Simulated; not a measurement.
# The cost of calculations on Mo24AsS46

The system is a supercell of composition Mo24AsS46 with a charge of +1 per cell. A run at the HSE06 level (71 atoms, 1×1×1 shifted k mesh) took 69 s, on one NVIDIA H100 GPU and 4 threads of an AMD EPYC 7R13 (Zen 3), building on an earlier run. Every run below took under five minutes.

Cell: 71 atoms, edges of 10.816, 10.816 and 12.083 Å, angles of 90°, 90° and 120°, 17.24 Å³ per atom. Single points with forces, run with an electronic-structure code. Settings: no spin polarisation. Each run used one NVIDIA H100 GPU and 4 threads of an AMD EPYC 7R13 (Zen 3).

| Method | Basis | k mesh | Gap (eV) | Largest force (eV/Å) | Wall time | Notes |
| --- | --- | --- | --- | --- | --- | --- |
| PBE | PAW (an earlier set), 420 eV | 2×2×2 shifted | 0.08 | 0.294 | 26 s | started from an earlier run; also populations and analysis of states |
| r²SCAN | PAW (an earlier set), 500 eV | 1×1×1 shifted | 0.21 | 0.445 | 25 s |  |
| HSE06 | PAW (an earlier set), 420 eV | 1×1×1 shifted | 0.47 | 0.842 | 69 s | started from an earlier run; also populations and analysis of states |

No ratio to PBE is drawn for r²SCAN or HSE06, since the runs differ in settings. A busy host probably lengthened the runs of r²SCAN and HSE06.

Times are wall-clock times, each measured once on a shared host, where other jobs can slow it. Other jobs may have used the GPU too. The program was a development build of December 2026, and later builds may differ in speed. Gaps lie between the cell's highest filled and lowest empty level on the k mesh. Results belong to these settings; their convergence is not shown here.
